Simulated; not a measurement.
# AlGeSi at 12 levels of theory: results, times and hardware

AlGeSi has 3 atoms, and is taken here as neutral and with spin multiplicity 4, which need not be its ground state. A run at the CCSDT(Q)/cc-pVTZ level (111 basis functions) finished in 33 s, on one NVIDIA H100 GPU and 2 threads of an AMD EPYC 7R13 (Zen 3).

Neighbour distances: Al–Ge 2.41 Å, Al–Si 2.35 Å. Single points, run with an electronic-structure code.

| Method | Basis | Energy (hartree) | Correlation energy (hartree) | Wall time | Hardware | Notes |
| --- | --- | --- | --- | --- | --- | --- |
| PBE | cc-pVTZ (111 functions) | −2608.26057 | – | 17 s | 1 × NVIDIA H100 + 2 threads, AMD EPYC 7R13 (Zen 3) | unrestricted |
| r²SCAN | cc-pVTZ (111 functions) | −2608.78474 | – | 21 s | 1 × NVIDIA H100 + 2 threads, AMD EPYC 7R13 (Zen 3) | unrestricted |
| HF | cc-pVTZ (111 functions) | −2606.17713 | – | 36 s | 1 thread, AMD EPYC 7R13 (Zen 3) | unrestricted |
| B3LYP | cc-pVTZ (111 functions) | −2608.93321 | – | 8.5 s | 1 × NVIDIA H100 + 2 threads, AMD EPYC 7R13 (Zen 3) | unrestricted |
| PBE0 | cc-pVTZ (111 functions) | −2608.35415 | – | 2.6 s | 1 × NVIDIA H100 + 2 threads, AMD EPYC 7R13 (Zen 3) | unrestricted |
| ωB97M-V | cc-pVTZ (111 functions) | −2608.69396 | – | 6.0 s | 1 × NVIDIA H100 + 2 threads, AMD EPYC 7R13 (Zen 3) | unrestricted |
| B2PLYP | cc-pVTZ (111 functions) | −2608.19545 | – | 6.0 s | 1 × NVIDIA H100 + 2 threads, AMD EPYC 7R13 (Zen 3) | 24 frozen orbitals; unrestricted |
| RPA@PBE | cc-pVTZ (111 functions) | −2606.56350 | −0.43954 | 9.5 s | 1 × NVIDIA H100 + 2 threads, AMD EPYC 7R13 (Zen 3) | 24 frozen orbitals; unrestricted |
| SC-NEVPT2(3,5) | cc-pVDZ (63 functions) | −2606.25106 | – | 15 s | 1 thread, Arm Neoverse V1 | frozen core; restricted open-shell |
| CCSD(T) | STO-3G (36 functions) | −2576.22717 | −0.08850 | 0.45 s | 1 thread, Arm Neoverse V1 | 24 frozen orbitals; unrestricted; no search from other starts |
| CCSDT | cc-pVDZ (63 functions) | −2606.30156 | −0.22349 | 94 s | 1 thread, Arm Neoverse V1 | 24 frozen orbitals; restricted open-shell |
| CCSDT(Q) | cc-pVTZ (111 functions) | −2606.43036 | −0.26832 | 33 s | 1 × NVIDIA H100 + 2 threads, AMD EPYC 7R13 (Zen 3) | 24 frozen orbitals; restricted open-shell |

No ratio to PBE/cc-pVTZ is drawn for the higher levels, because of different hardware or settings or searches for a lower state. ⟨S²⟩ of the unrestricted determinant reaches 4.54, against 3.75 for a pure spin state. The T1 diagnostic reaches 0.078, so coupled cluster is less dependable here than usual.

The CCSDT(Q)/cc-pVTZ run was launched with `dft run in.yaml --threads 2 --pin off --events-out ev --progress --plain --max-ram 16896MiB --backend cuda --devices 0, --max-vram 18GiB`.

Each time is the wall time of a single run on a shared host, where other jobs can slow it. Other jobs may have used the GPU too. The times of the program are those of a development build of December 2026. Unless noted, its times include a search for a lower state from other starts. The results hold for the settings shown, and need not be converged.
